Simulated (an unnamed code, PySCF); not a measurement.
# C4H5N at 4 levels of theory: results, times and hardware

C4H5N (SMILES C1=CCN=C1) has 10 atoms, and is taken here as neutral and with spin multiplicity 1. A run at the CCSD(T)/def2-SVP level (95 basis functions) finished in 3.6 s in the unnamed code, on 4 threads of an Intel Xeon Platinum 8259CL (Cascade Lake).

Neighbour distances: C–N 1.29 to 1.45 Å, C–C 1.35 to 1.50 Å, C–H 1.09 to 1.11 Å. Single points, computed with the unnamed code. Hardware for each run: 4 threads of an Intel Xeon Platinum 8259CL (Cascade Lake).

| Method | Basis | Energy (hartree) | Correlation energy (hartree) | Wall time | Notes |
| --- | --- | --- | --- | --- | --- |
| MP2 | def2-TZVPP (225 functions) | −209.70742 | −0.83805 | 3.3 s | 5 frozen orbitals |
| CCSD(T) | def2-SVP (95 functions) | −209.39056 | −0.75574 | 3.6 s | 5 frozen orbitals |

No ratio is drawn from the two times, since the runs differ in settings.

Another geometry was used too. Neighbour distances: C–N 1.28 to 1.44 Å, C–C 1.34 to 1.49 Å, C–H 1.07 to 1.09 Å. NMR calculation, run with PySCF 2.14.0 (with in-house routines). Settings: pcSseg-1 (110 functions); density fitting; continuum solvent, chloroform; PBE0. Result: mean C shielding 49.9 ppm, mean H shielding 25.05 ppm, HOMO–LUMO gap 6.46 eV.

Neighbour distances: C–N 1.28 to 1.44 Å, C–C 1.34 to 1.49 Å, C–H 1.07 to 1.09 Å. Single point, run with the unnamed code. Settings: def2-SVP (95 functions); no search from other starts. r²SCAN-D4 took 1.4 s on 4 threads of an Intel Xeon Platinum 8259CL (Cascade Lake). Result: energy −209.86412 hartree.

The CCSD(T)/def2-SVP run was launched with `dft run input.yaml --threads 4 --pin off --max-ram 8700MiB --events-out events.jsonl --progress --plain --runs-dir runs`.

Times are wall-clock times, each measured once on a shared host, where other jobs can slow it. The times of the unnamed code are those of a development build of December 2026. Unless noted, its times include a search for a lower state from other starts. The results hold for the settings shown, and need not be converged.
